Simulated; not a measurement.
# What PBE and PBE0 cost for Ga6

Ga6 has 6 atoms, and is taken here with a charge of −1 and with spin multiplicity 2. A run at the PBE0-D4/def2-SVP level (192 basis functions) finished in 23 s, on 4 threads of an Arm Neoverse V2. Every run below took under a minute.

Neighbour distances: Ga–Ga 2.51 to 2.58 Å. Single points, run with an electronic-structure code. Settings: def2-SVP (192 functions); unrestricted; no search from other starts. Each one ran with 4 threads of an Arm Neoverse V2.

| Method | Energy (hartree) | Wall time | Notes |
| --- | --- | --- | --- |
| PBE-D4 | −11546.10524 | 8.0 s | started from an earlier run |
| BHLYP-D4 | −11547.63526 | 32 s | started from an earlier run |
| PBE0-D4 | −11546.30491 | 23 s |  |

No ratio to PBE-D4 is drawn for BHLYP-D4 or PBE0-D4, because of different settings or a start from an earlier run.

The PBE0-D4 run was launched with `dft run in.yaml --threads 4 --pin off --events-out ev --progress --plain --max-ram 4787MiB`.

Times are wall-clock times, each measured once on a shared host, where other jobs can slow it. The program was a development build of December 2026, and later builds may differ in speed. The results hold for the settings shown, and need not be converged.
